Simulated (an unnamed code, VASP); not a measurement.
# What PBE0 cost for Ca8F15

The system is a supercell of composition Ca8F15 with a charge of −1 per cell. A run at the PBE0 level (23 atoms, 1×1×1 k mesh) needed 48 s in VASP, on one NVIDIA H100 GPU and 1 MPI rank on an AMD EPYC 7R13 (Zen 3).

Cell: 23 atoms, edges of 7.666 Å, angles of 60°, 13.85 Å³ per atom. Single point with forces and stress, computed with VASP 6.6.1. Settings: plane waves to 520 eV with PAW (Ca_sv, F); a 1×1×1 k mesh; no spin polarisation. PBE0 (PRECFOCK = Fast) took 48 s on one NVIDIA H100 GPU and 1 MPI rank on an AMD EPYC 7R13 (Zen 3). Result: largest force 0.155 eV/Å.

The time of PBE0 includes a first step with PBE, which took 21 s.

Another structure of this composition, at the start: 23 atoms, edges of 7.469 Å, angles of 60°, 12.81 Å³ per atom. Relaxation of the atoms, run with the unnamed code. Further output: fields on a grid. Settings: plane waves to 420 eV with PAW (an earlier set); a 2×2×2 k mesh; no spin polarisation; LDA. Result: gap 1.13 eV.

Each step of the PBE0 run was launched with `mpirun -np 1 vasp_gam > vasp.out`.

Each time is the wall time of a single run on a shared host, where other jobs can slow it. The unnamed code was a development build of December 2026. Gaps lie between the cell's highest filled and lowest empty level on the k mesh. The 1×1×1 mesh is coarse, and a denser one would cost more. The results hold for the settings shown, and need not be converged.
